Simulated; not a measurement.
# How long does HSE06 take for CuZn64S64?

The system is a supercell of composition CuZn64S64 with a charge of −1 per cell. A run at the HSE06 level (129 atoms, 1×1×1 shifted k mesh) took 90 s, on one NVIDIA H100 GPU and 4 threads of an AMD EPYC 7R13 (Zen 3), building on an earlier run. Every run below took under five minutes.

Cell: 129 atoms, edges of 15.397 Å, angles of 60°, 20.01 Å³ per atom. Single points with forces, computed with an electronic-structure code. Settings: no spin polarisation. Each one ran with one NVIDIA H100 GPU and 4 threads of an AMD EPYC 7R13 (Zen 3).
- PBE (plane waves to 420 eV with PAW (an earlier set); 2×2×2 shifted mesh; started from an earlier run; also populations and analysis of states): 30 s; gap 0.19 eV, largest force 0.141 eV/Å
- r²SCAN (plane waves to 500 eV with PAW (an earlier set); 1×1×1 shifted mesh): 8.7 s; gap 0.67 eV, largest force 0.044 eV/Å
- HSE06 (plane waves to 420 eV with PAW (an earlier set); 1×1×1 shifted mesh; started from an earlier run; also populations and analysis of states): 90 s; largest force 0.061 eV/Å

No ratio to PBE is drawn for r²SCAN or HSE06, since the runs differ in settings. At one k point in this cell, the results of HSE06 may be off.

Times are wall-clock times, each measured once on a host shared with other jobs, which makes it rough. Other jobs may have used the GPU too. The times of the program are those of a development build of December 2026. Gaps lie between the cell's highest filled and lowest empty level on the k mesh. The results hold for the settings shown, and need not be converged.
